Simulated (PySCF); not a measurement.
# CeO2 at 4 levels of theory: results, times and hardware

CeO2 has 3 atoms, and is taken here with a charge of +1 and with spin multiplicity 1. A run at the CAM-B3LYP level (61 basis functions) finished in 2.4 s in PySCF, on 2 threads of an Arm Neoverse V1, building on an earlier run. Every run below took under ten seconds.

Neighbour distances: Ce–O 2.06 Å, O–O 1.46 Å. Single points with forces, computed with PySCF 2.14.0. Settings: Ce lcecp-1-SVP with ECP47, O def2-SVP (61 functions); density fitting; one f electron in the core, outside the multiplicity; started from an earlier run. Each run used 2 threads of an Arm Neoverse V1.
- BP86: 2.1 s; energy −182.36952 hartree, HOMO–LUMO gap 2.78 eV
- TPSS: 2.6 s; energy −182.33183 hartree, HOMO–LUMO gap 2.81 eV
- HF: 1.1 s; energy −181.11987 hartree, HOMO–LUMO gap 10.24 eV
- CAM-B3LYP: 2.4 s; energy −182.19820 hartree, HOMO–LUMO gap 6.62 eV

No ratio to BP86 is drawn for TPSS or CAM-B3LYP, because of a start from an earlier run.

The CAM-B3LYP run was launched with `OMP_NUM_THREADS=2 python run.py`.

Each time is the wall time of a single run on a shared host, where other jobs can slow it. The results hold for the settings shown, and need not be converged.
